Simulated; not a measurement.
C2H4Si2: results and run times by method

C2H4Si2 has 8 atoms, and is taken here as neutral and with spin multiplicity 1. A run at the CCSD(T)/def2-TZVPP level (202 basis functions) needed 51 s, on 2 threads of an Arm Neoverse V2. Every run below took under a minute.

Neighbour distances: Si–Si 2.26 Å, Si–C 1.77 to 1.91 Å, Si–H 1.49 Å, C–H 1.09 Å. Single points, computed with an electronic-structure code. Settings: def2-TZVPP (202 functions). Hardware for each run: 2 threads of an Arm Neoverse V2.

Method     Energy (hartree)  Correlation energy (hartree)  HOMO–LUMO gap (eV)  Wall time  Notes
PBE-D4     −657.10358        –                             –                   2.6 s
r²SCAN-D4  −657.39803        –                             –                   6.0 s
B3LYP-D4   −657.54601        –                             –                   3.0 s
PBE0-D4    −657.16094        –                             3.81                3.5 s
ωB97M-V    −657.41931        –                             –                   11 s
CCSD(T)    −656.42396        −0.61639                      –                   51 s       12 frozen orbitals

At the same numerical settings on the same kind of machine, r²SCAN-D4 took about 2.4 times as long as PBE-D4, ωB97M-V about 4.3 times and CCSD(T) about 20 times.

The CCSD(T) run was launched with:
    dft run in.yaml --threads 2 --pin off --events-out ev --progress --plain --max-ram 4352MiB

Times are wall-clock times, each measured once on a shared host, where other jobs can slow it. The times of the program are those of a development build of December 2026. Unless noted, its times include a search for a lower state from other starts. Results belong to these settings; their convergence is not shown here.
